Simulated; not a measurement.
# CFGeLi at 2 levels of theory: results, times and hardware

CFGeLi has 4 atoms, and is taken here as neutral and with spin multiplicity 1. A run at the r²SCAN-D4/def2-SVP level (69 basis functions) needed 3.6 s, on 1 thread of an Intel Xeon at 2.5 GHz (Skylake/Cascade Lake). Every run below took under ten seconds.

Neighbour distances: Ge–C 1.75 Å, C–F 1.50 Å, Li–F 1.79 Å, Li–C 1.89 Å. Single points, run with an electronic-structure code. Each run used 1 thread of an Intel Xeon at 2.5 GHz (Skylake/Cascade Lake).

| Method | Basis | Energy (hartree) | Wall time | Notes |
| --- | --- | --- | --- | --- |
| r²SCAN-D4 | def2-SVP (69 functions) | −2221.93789 | 3.6 s | no search from other starts |
| HF | STO-3G (33 functions) | −2194.41752 | 0.94 s |  |

No cost ratio is given, since the runs differ in settings.

The r²SCAN-D4/def2-SVP run was launched with `dft run input.yaml --threads 1 --pin off --max-ram 2610MiB --events-out events.jsonl --progress --plain --runs-dir runs`.

Each time is the wall time of a single run on a host shared with other jobs, which makes it rough. The times of the program are those of a development build of December 2026. Unless noted, its times include a search for a lower state from other starts. The results hold for the settings shown, and need not be converged.
